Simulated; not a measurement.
Timings for C5H8: PBE, CCSD(T) and more

C5H8 has 13 atoms, and is taken here with a charge of +1 and with spin multiplicity 2. A run at the CCSD(T)/def2-TZVPP level (267 basis functions) finished in 23 s, on one NVIDIA H100 GPU and 2 threads of an AMD EPYC 7R13 (Zen 3). Every run below took under five minutes.

Neighbour distances: C–C 1.47 to 1.52 Å, C–H 1.08 Å. Single points, computed with an electronic-structure code. Settings: cc-pVDZ (110 functions); unrestricted. Each one ran with 1 thread of an Arm Neoverse V2.

Method   Energy (hartree)  Correlation energy (hartree)  Wall time  Notes
PBE      −194.65610        –                             21 s
SVWN5    −193.07544        –                             11 s
r²SCAN   −194.80468        –                             48 s
HF       −193.58793        –                             40 s
B3LYP    −194.91838        –                             22 s
PBE0     −194.68631        –                             27 s
ωB97M-V  −194.80421        –                             4.0 min
B2PLYP   −194.68562        –                             35 s       5 frozen orbitals
MP2      −194.25568        −0.66775                      38 s       5 frozen orbitals
RPA@PBE  −194.65828        −1.10633                      45 s       5 frozen orbitals
CCSD(T)  −194.33558        −0.74765                      4.3 min    5 frozen orbitals

No ratio to PBE is drawn for the higher levels, because of different settings or searches for a lower state. MP2 gives 89 % of the correlation energy of CCSD(T).

Neighbour distances: C–C 1.47 to 1.52 Å, C–H 1.08 Å. Single points, run with an electronic-structure code. Settings: unrestricted.

Method   Basis                       Energy (hartree)  Correlation energy (hartree)  Wall time  Hardware                                            Notes
PBE-D4   def2-TZVPP (267 functions)  −194.72895        –                             19 s       2 threads, AMD EPYC 7R13 (Zen 3)
MP2      def2-QZVPP (525 functions)  −194.51066        −0.85483                      34 s       1 × NVIDIA H100 + 2 threads, AMD EPYC 7R13 (Zen 3)  5 frozen orbitals
CCSD(T)  def2-TZVPP (267 functions)  −194.53504        −0.88803                      23 s       1 × NVIDIA H100 + 2 threads, AMD EPYC 7R13 (Zen 3)  5 frozen orbitals

No ratio to PBE-D4/def2-TZVPP is drawn for MP2/def2-QZVPP or CCSD(T)/def2-TZVPP, since the runs differ in hardware and settings.

The CCSD(T)/def2-TZVPP run was launched with:
    dft run in.yaml --threads 2 --pin off --events-out ev --progress --plain --max-ram 32768MiB --backend cuda --devices 0, --max-vram 18GiB

Each time is the wall time of a single run on a shared host, where other jobs can slow it. Other jobs may have used the GPU too. The times of the program are those of a development build of December 2026. Unless noted, its times include a search for a lower state from other starts. The results hold for the settings shown, and need not be converged.
